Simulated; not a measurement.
# Timings for GaSiOF2: HF and r²SCAN

GaSiOF2 (SMILES O=[Si][Ga]([F])[F]) has 5 atoms, and is taken here as neutral and with spin multiplicity 2. A run at the r²SCAN-D4/def2-SVP level (92 basis functions) finished in 2.3 s, on 2 threads of an Intel Xeon Platinum 8488C (Sapphire Rapids). Every run below took under a minute.

Neighbour distances: Ga–Si 2.57 Å, Ga–F 1.83 Å, Si–O 1.50 Å. Single points, computed with an electronic-structure code. Settings: unrestricted. Hardware for each run: 2 threads of an Intel Xeon Platinum 8488C (Sapphire Rapids).
- r²SCAN-D4 (def2-SVP, 92 functions; no search from other starts): 2.3 s; energy −2488.59891 hartree
- HF (STO-3G, 42 functions): 13 s; energy −2456.40809 hartree

No cost ratio is given, since the runs differ in settings. ⟨S²⟩ of the unrestricted determinant reaches 1.97, against 0.75 for a pure spin state.

The r²SCAN-D4/def2-SVP run was launched with `dft run input.yaml --threads 2 --pin off --max-ram 4350MiB --events-out events.jsonl --progress --plain --runs-dir runs`.

Each time is the wall time of a single run on a host shared with other jobs, which makes it rough. The times of the program are those of a development build of December 2026. Unless noted, its times include a search for a lower state from other starts. Results belong to these settings; their convergence is not shown here.
